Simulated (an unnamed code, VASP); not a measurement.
# What PBE and r²SCAN cost for B3Si2

The system is a crystal of composition B3Si2. A run at the r²SCAN level (10 atoms, 5×5×8 k mesh) finished in 10 min in VASP, with 1 MPI rank on an AMD EPYC 7R13 (Zen 3).

Starting cell: 10 atoms, space group P4/mbm, edges of 6.434, 6.434 and 3.259 Å, angles of 90°, 13.49 Å³ per atom. Relaxation of cell and atoms, run with the unnamed code. Settings: plane waves to 420 eV with PAW; a 3×3×5 k mesh; no spin polarisation; PBE. Result: relaxed volume 10.24 Å³/atom, no gap.

Another cell: 10 atoms, space group P4/mbm, edges of 5.783, 5.783 and 3.053 Å, angles of 90°, 10.21 Å³ per atom. Single point with forces and stress, run with VASP 6.6.1. Settings: plane waves to 520 eV with PAW (B, Si); a 5×5×8 k mesh; no spin polarisation. r²SCAN took 10 min with 1 MPI rank on an AMD EPYC 7R13 (Zen 3). Result: no gap, pressure 3.0 GPa, largest force 9.228 eV/Å.

The forces show that the atoms are well away from equilibrium. The time of r²SCAN includes a first step with PBE, which took 2.1 min.

Each step of the r²SCAN run was launched with `mpirun -np 1 vasp_std > vasp.out`.

Each time is the wall time of a single run on a shared host, where other jobs can slow it. Results belong to these settings; their convergence is not shown here.
